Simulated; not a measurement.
# NaAlF4 at 2 levels of theory: results, times and hardware

The system is a crystal of composition NaAlF4. A relaxation of cell and atoms at the r²SCAN+rVV10 level (6 atoms, 6×6×6 k mesh) finished in 64 s, on 2 threads of an AMD EPYC 7R13 (Zen 3). Every run below took under five minutes.

Starting cell: 6 atoms, space group I-4m2, edges of 6.359 Å, angles of 120.9°, 120.9° and 88.4°, 29.86 Å³ per atom. Relaxation of cell and atoms, computed with an electronic-structure code. Further output: fields on a grid. Settings: plane waves to 500 eV with PAW; a 6×6×6 k mesh; no spin polarisation. r²SCAN+rVV10 took 64 s on 2 threads of an AMD EPYC 7R13 (Zen 3). Result: relaxed volume 29.16 Å³/atom, gap 7.89 eV.

Starting cell: 12 atoms, space group P1, edges of 12.691, 6.312 and 6.345 Å, angles of 120.2°, 121.6° and 88.1°, 29.60 Å³ per atom. Relaxation of cell and atoms, run with an electronic-structure code. Further output: fields on a grid. Settings: plane waves to 420 eV with PAW; a 4×4×4 k mesh; no spin polarisation. PBEsol took 45 s on one NVIDIA H100 GPU and 2 threads of an AMD EPYC 7R13 (Zen 3). Result: relaxed volume 29.87 Å³/atom, gap 7.04 eV.

The r²SCAN+rVV10 run was launched with `dft run input.yaml --threads 2 --pin off --max-ram 20275MiB --backend cpu --events-out ev --progress --plain --runs-dir out`.

Times are wall-clock times, each measured once on a host shared with other jobs, which makes it rough. Other jobs may have used the GPU too. The program was a development build of December 2026, and later builds may differ in speed. Gaps are read on the k mesh, which can miss the band edges. Results belong to these settings; their convergence is not shown here.
